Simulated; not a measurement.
# What PBE and B2PLYP cost for C4FeO3

C4FeO3 has 8 atoms, and is taken here as neutral and with spin multiplicity 1. A run at the B2PLYP/def2-TZVP level (262 basis functions) finished in 38 s, on one NVIDIA H100 GPU and 1 thread of an AMD EPYC 7R13 (Zen 3). Every run below took under five minutes.

Neighbour distances: Fe–C 1.51 to 1.82 Å, C–O 1.14 Å. Single points, computed with an electronic-structure code. Settings: unrestricted.

| Method | Basis | Energy (hartree) | Wall time | Hardware | Notes |
| --- | --- | --- | --- | --- | --- |
| PBE | def2-TZVP (262 functions) | −1641.33361 | 7.5 s | 1 × NVIDIA H100 + 1 thread, AMD EPYC 7R13 (Zen 3) |  |
| r²SCAN | def2-TZVP (262 functions) | −1641.73857 | 7.5 s | 1 × NVIDIA H100 + 1 thread, AMD EPYC 7R13 (Zen 3) |  |
| HF | def2-SVP (129 functions) | −1637.72734 | 32 s | 1 × NVIDIA H100 + 1 thread, AMD EPYC 7R13 (Zen 3) |  |
| B3LYP | def2-TZVP (262 functions) | −1641.93624 | 8.5 s | 1 × NVIDIA H100 + 1 thread, AMD EPYC 7R13 (Zen 3) |  |
| PBE0 | def2-TZVP (262 functions) | −1641.23562 | 8.5 s | 1 × NVIDIA H100 + 1 thread, AMD EPYC 7R13 (Zen 3) |  |
| ωB97M-V | def2-TZVP (262 functions) | −1641.72455 | 20 s | 1 × NVIDIA H100 + 1 thread, AMD EPYC 7R13 (Zen 3) |  |
| B2PLYP | def2-SVP (129 functions) | −1640.69552 | 1.9 min | 1 thread, AMD EPYC 7R13 (Zen 3) | 16 frozen orbitals |
| B2PLYP | def2-TZVP (262 functions) | −1641.41981 | 38 s | 1 × NVIDIA H100 + 1 thread, AMD EPYC 7R13 (Zen 3) | 16 frozen orbitals |

No ratio to PBE/def2-TZVP is drawn for the higher levels, because of different hardware or settings or searches for a lower state. ⟨S²⟩ of the unrestricted determinant reaches 2.55, against 0.00 for a pure spin state.

The B2PLYP/def2-TZVP run was launched with `dft run in.yaml --threads 1 --pin off --events-out ev --progress --plain --max-ram 24576MiB --backend cuda --devices 0, --max-vram 18GiB`.

Each time is the wall time of a single run on a host shared with other jobs, which makes it rough. Other jobs may have used the GPU too. The program was a development build of December 2026, and later builds may differ in speed. Unless noted, its times include a search for a lower state from other starts. Results belong to these settings; their convergence is not shown here.
